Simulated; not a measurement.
# AlHF4 at 12 levels of theory: results, times and hardware

AlHF4 has 6 atoms, and is taken here as neutral and with spin multiplicity 1. A run at the CCSD(T)/def2-TZVPPD level (225 basis functions) finished in 56 s, on 4 threads of an Intel Xeon Platinum 8488C (Sapphire Rapids). Every run below took under five minutes.

Neighbour distances: Al–F 1.64 to 1.98 Å, F–H 0.94 Å. Single points, computed with an electronic-structure code. Hardware for each run: 4 threads of an Intel Xeon Platinum 8488C (Sapphire Rapids).

| Method | Basis | Energy (hartree) | Correlation energy (hartree) | Wall time | Notes |
| --- | --- | --- | --- | --- | --- |
| BLYP-D4 | def2-TZVPPD (225 functions) | −642.84026 | – | 1.2 s |  |
| PBE-D4 | def2-TZVPPD (225 functions) | −642.33890 | – | 1.1 s |  |
| B97M-V | def2-TZVPPD (225 functions) | −642.64939 | – | 3.3 s |  |
| r²SCAN-D4 | def2-TZVPPD (225 functions) | −642.67043 | – | 1.8 s |  |
| HF | STO-3G (30 functions) | −631.86528 | – | 0.10 s |  |
| B3LYP-D4 | def2-TZVPPD (225 functions) | −642.88507 | – | 1.6 s |  |
| HSE06-D4 | def2-TZVPPD (225 functions) | −642.33734 | – | 1.5 s |  |
| ωB97M-V | def2-TZVPPD (225 functions) | −642.74935 | – | 3.7 s |  |
| B2PLYP | def2-TZVPPD (225 functions) | −642.54404 | – | 2.9 s | 9 frozen orbitals |
| MP2 | def2-QZVPPD (373 functions) | −641.94148 | −1.20509 | 7.0 s | 9 frozen orbitals |
| CCSD(T) | def2-TZVPPD (225 functions) | −641.84612 | −1.13573 | 56 s | 9 frozen orbitals |

On like hardware and at like settings, ωB97M-V/def2-TZVPPD took about 3.5 times as long as PBE-D4/def2-TZVPPD, B2PLYP/def2-TZVPPD about 2.7 times and CCSD(T)/def2-TZVPPD about 53 times. No ratio to PBE-D4/def2-TZVPPD is drawn for MP2/def2-QZVPPD, since the runs differ in settings.

Neighbour distances at the start: Al–F 1.68 to 2.01 Å, F–H 0.96 Å. Geometry optimisations, run with an electronic-structure code. Settings: def2-SVPD (124 functions).

| Method | Energy (hartree) | Correlation energy (hartree) | Dipole (D) | Wall time | Hardware |
| --- | --- | --- | --- | --- | --- |
| PBE0-D4 | −641.80261 | – | 3.22 | 55 s | 1 thread, Arm Neoverse V1 |
| MP2 | −641.00557 | −0.86805 | – | 2.1 min | 1 thread, Arm Neoverse N1 |

No cost ratio is given, since the runs differ in hardware.

The CCSD(T)/def2-TZVPPD run was launched with `dft run in.yaml --threads 4 --pin off --events-out ev --progress --plain --max-ram 9574MiB`.

Times are wall-clock times, each measured once on a host shared with other jobs, which makes it rough. The program was a development build of December 2026, and later builds may differ in speed. Unless noted, its times include a search for a lower state from other starts. The results hold for the settings shown, and need not be converged.
